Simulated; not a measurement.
# Timings for AgSnSiH4: HF and r²SCAN

AgSnSiH4 has 7 atoms, and is taken here as neutral and with spin multiplicity 2. A run at the r²SCAN-D4/def2-SVP level (95 basis functions) needed 5.1 s, on 2 threads of an Intel Xeon at 2.7 GHz. Every run below took under a minute.

Neighbour distances include: Ag–Sn 2.77 Å, Ag–Si 2.45 Å, Sn–H 1.82 Å, Ag–H 1.56 to 1.64 Å. Single points, computed with an electronic-structure code. Settings: unrestricted. Each run used 2 threads of an Intel Xeon at 2.7 GHz.

| Method | Basis | Energy (hartree) | Wall time | Notes |
| --- | --- | --- | --- | --- |
| r²SCAN-D4 | def2-SVP (95 functions) | −653.02873 | 5.1 s | no search from other starts; core potential |
| HF | STO-3G (67 functions) | −11397.66539 | 52 s |  |

No cost ratio is given, since the runs differ in settings. ⟨S²⟩ of the unrestricted determinant reaches 1.39, against 0.75 for a pure spin state.

The r²SCAN-D4/def2-SVP run was launched with `dft run input.yaml --threads 2 --pin off --max-ram 4350MiB --events-out events.jsonl --progress --plain --runs-dir runs`.

Each time is the wall time of a single run on a shared host, where other jobs can slow it. The times of the program are those of a development build of December 2026. Unless noted, its times include a search for a lower state from other starts. The results hold for the settings shown, and need not be converged.
